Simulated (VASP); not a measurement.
# What PBE and r²SCAN cost for K3TaO3

The system is a crystal of composition K3TaO3. A run at the r²SCAN level (14 atoms, 6×6×6 k mesh) took 63 min in VASP, with 1 MPI rank on an Intel Xeon.

Cell: 14 atoms, space group P6_3/mmc, edges of 8.219, 8.219 and 5.897 Å, angles of 90°, 90° and 120°, 24.64 Å³ per atom. Single points with forces and stress, computed with VASP 6.6.1. Settings: a 6×6×6 k mesh; no spin polarisation.

| Method | Basis | Gap (eV) | Pressure (GPa) | Largest force (eV/Å) | Wall time | Hardware | Notes |
| --- | --- | --- | --- | --- | --- | --- | --- |
| PBE | PAW (K_sv, O, Ta_pv), 520 eV | 1.59 | 0.3 | 0.173 | 25 min | 1 MPI rank, Intel Xeon Platinum 8481C (Sapphire Rapids) |  |
| r²SCAN | PAW (K_sv, O, Ta_pv), 660 eV | 1.89 | −1.1 | 0.083 | 63 min | 1 MPI rank, Intel Xeon | also fields on a grid |

No cost ratio is given, since the runs differ in hardware and settings. The time of r²SCAN includes a first step with PBE, which took 21 min.

Each step of the r²SCAN run was launched with `mpirun -np 1 vasp_std > vasp.out`.

Times are wall-clock times, each measured once on a shared host, where other jobs can slow it. Gaps are read on the k mesh, which can miss the band edges. The results hold for the settings shown, and need not be converged.
